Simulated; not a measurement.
The cost of calculations on La3Pt4

The system is a crystal of composition La3Pt4. A relaxation of cell and atoms at the r²SCAN level (14 atoms, 9×9×9 k mesh) finished in 11 min, on 8 threads of an Arm Neoverse V1.

Starting cell: 14 atoms, space group R-3, edges of 8.268 Å, angles of 114.6°, 23.33 Å³ per atom. Relaxations of cell and atoms, run with an electronic-structure code. Settings: no spin polarisation.

Method  Basis        k mesh  Relaxed volume (Å³/atom)  Gap (eV)  Wall time  Hardware                    Notes
PBE     PAW, 420 eV  6×6×6   23.63                     none      2.7 min    4 threads, Arm Neoverse V2
r²SCAN  PAW, 500 eV  9×9×9   23.33                     none      11 min     8 threads, Arm Neoverse V1  also fields on a grid

No ratio is drawn from the two times, since the runs differ in hardware and settings.

The r²SCAN run was launched with:
    dft run input.yaml --threads 8 --pin off --max-ram 22528MiB --backend cpu --events-out ev --progress --plain --runs-dir out

Times are wall-clock times, each measured once on a host shared with other jobs, which makes it rough. The times of the program are those of a development build of December 2026. The results hold for the settings shown, and need not be converged.
